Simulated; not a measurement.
# Zr7O15: results and run times by method

The system is a supercell of composition Zr7O15. A run at the HSE06 level (22 atoms, 1×1×1 shifted k mesh) needed 47 s, on 8 threads of an Arm Neoverse V1, building on an earlier run. Every run below took under a minute.

Cell: 22 atoms, edges of 7.358 Å, angles of 121°, 121° and 88.2°, 12.60 Å³ per atom. Single points with forces, run with an electronic-structure code. Settings: a 1×1×1 shifted k mesh; spin-polarised; total moment held. Each run used 8 threads of an Arm Neoverse V1.
- PBE (plane waves to 550 eV with PAW (an earlier set)): 5.5 s; gap 0.23 eV, largest force 0.022 eV/Å, net moment 2.00 μB
- r²SCAN (plane waves to 500 eV with PAW (an earlier set)): 11 s; gap 0.27 eV, largest force 0.666 eV/Å, net moment 2.00 μB
- HSE06 (plane waves to 420 eV with PAW (an earlier set); started from an earlier run; also populations, field gradients and analysis of states): 47 s; gap 0.96 eV, largest force 2.327 eV/Å, net moment 2.00 μB

No ratio to PBE is drawn for r²SCAN or HSE06, since the runs differ in settings. At one k point in this cell, the results of HSE06 may be off.

The HSE06 run was launched with `dft run input.yaml --threads 8 --pin off --max-ram 18841MiB --backend cpu --events-out ev --progress --plain --runs-dir out`.

Each time is the wall time of a single run on a host shared with other jobs, which makes it rough. The program was a development build of December 2026, and later builds may differ in speed. With spin, its times can include a search for a lower state. Gaps lie between the cell's highest filled and lowest empty level on the k mesh. The 1×1×1 mesh is coarse, and a denser one would cost more. The results hold for the settings shown, and need not be converged.
